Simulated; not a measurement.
# What r²SCAN and PBE0 cost for CH5AlOSi

CH5AlOSi has 9 atoms, and is taken here as neutral and with spin multiplicity 3, which need not be its ground state. A run at the PBE0/def2-TZVPD level (208 basis functions) needed 15 s, on 2 threads of an Arm Neoverse V1.

Neighbour distances include: Al–Si 2.54 Å, Si–O 1.69 Å, Al–O 1.75 Å, Si–C 1.90 Å. Single point, run with an electronic-structure code. Settings: def2-TZVPD (208 functions); unrestricted. PBE0 took 15 s on 2 threads of an Arm Neoverse V1. Result: energy −647.85728 hartree.

Another geometry was used too. Neighbour distances include: Al–Si 2.54 Å, Si–O 1.66 Å, Al–O 1.72 Å, Si–C 1.94 Å. Single point, run with an electronic-structure code. Settings: def2-SVP (89 functions); unrestricted; no search from other starts. r²SCAN-D4 took 3.3 s on 2 threads of an Arm Neoverse V1. Result: energy −647.77803 hartree.

The PBE0/def2-TZVPD run was launched with `dft run input.yaml --threads 2 --pin off --max-ram 4350MiB --events-out events.jsonl --progress --plain --runs-dir runs`.

Times are wall-clock times, each measured once on a host shared with other jobs, which makes it rough. The times of the program are those of a development build of December 2026. Unless noted, its times include a search for a lower state from other starts. Results belong to these settings; their convergence is not shown here.
